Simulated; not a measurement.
How long does r²SCAN take for YPd2Cd?

The system is a crystal of composition YPd2Cd. A relaxation of cell and atoms at the r²SCAN level (4 atoms, 12×12×12 k mesh) finished in 1.8 min, on 1 thread of an Arm Neoverse V1. Every run below took under five minutes.

Starting cell: 4 atoms, space group Fm-3m, edges of 4.768 Å, angles of 60°, 19.17 Å³ per atom. Relaxations of cell and atoms, computed with an electronic-structure code. Settings: a 12×12×12 k mesh; no spin polarisation. Each run used 1 thread of an Arm Neoverse V1.

Method  Basis        Relaxed volume (Å³/atom)  Gap (eV)  Wall time
PBE     PAW, 420 eV  19.56                     none      66 s
r²SCAN  PAW, 500 eV  19.08                     none      1.8 min

No ratio is drawn from the two times, since the runs differ in settings.

The r²SCAN run was launched with:
    dft run input.yaml --threads 1 --pin off --max-ram 2560MiB --backend cpu --events-out ev --progress --plain --runs-dir out

Each time is the wall time of a single run on a host shared with other jobs, which makes it rough. The times of the program are those of a development build of December 2026. Results belong to these settings; their convergence is not shown here.
